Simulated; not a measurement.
# C2H8GeO: results and run times by method

C2H8GeO has 12 atoms, and is taken here with a charge of +1 and with spin multiplicity 2. A run at the PBE0-D4/def2-TZVP level (189 basis functions) finished in 5.5 s, on 4 threads of an Arm Neoverse V1, building on an earlier run. Every run below took under ten seconds.

Neighbour distances include: Ge–O 1.81 Å, Ge–C 1.95 Å, C–O 1.41 Å, Ge–H 1.56 Å. Single points, computed with an electronic-structure code. Settings: def2-TZVP (189 functions); unrestricted; no search from other starts; started from an earlier run. Hardware for each run: 4 threads of an Arm Neoverse V1.

| Method | Energy (hartree) | Wall time |
| --- | --- | --- |
| PBE-D4 | −2232.46495 | 3.9 s |
| r²SCAN-D4 | −2232.87386 | 7.5 s |
| PBE0-D4 | −2232.52568 | 5.5 s |

No ratio to PBE-D4 is drawn for r²SCAN-D4 or PBE0-D4, because of a start from an earlier run.

The PBE0-D4 run was launched with `dft run in.yaml --threads 4 --pin off --events-out ev --progress --plain --max-ram 3916MiB`.

Times are wall-clock times, each measured once on a host shared with other jobs, which makes it rough. The times of the program are those of a development build of December 2026. Results belong to these settings; their convergence is not shown here.
